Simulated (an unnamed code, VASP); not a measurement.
Cu2P: results and run times by method

The system is a crystal of composition Cu2P.

Cell: 3 atoms, space group Fm-3m, edges of 3.886 Å, angles of 60°, 13.83 Å³ per atom. Single points with forces, stress, bands on a path, DOS, Bader charges, populations and fields on a grid, run with the unnamed code. Settings: a 14×14×14 k mesh; no spin polarisation. Each run used 1 thread of an Intel Xeon Platinum 8259CL (Cascade Lake).

Method  Basis        Gap (eV)  Pressure (GPa)  Wall time
PBE     PAW, 420 eV  none      0.0             53 s
r²SCAN  PAW, 500 eV  none      −3.3            66 s

No ratio is drawn from the two times, since the runs differ in settings.

Another cell: 3 atoms, space group Fm-3m, edges of 3.908 Å, angles of 60°, 14.07 Å³ per atom. Single point with populations, run with VASP 6.6.1. Settings: plane waves to 520 eV with PAW (Cu, P); a 3×3×3 k mesh; spin-polarised. PBE0 result: no gap, pressure −3.3 GPa, net moment 0.41 μB.

Each step of the PBE0 run was launched with:
    mpirun -np 1 vasp_std > vasp.out

Times are wall-clock times, each measured once on a shared host, where other jobs can slow it. The unnamed code was a development build of December 2026, and later builds may differ in speed. The 3×3×3 mesh is coarse, and a denser one would cost more. The results hold for the settings shown, and need not be converged.
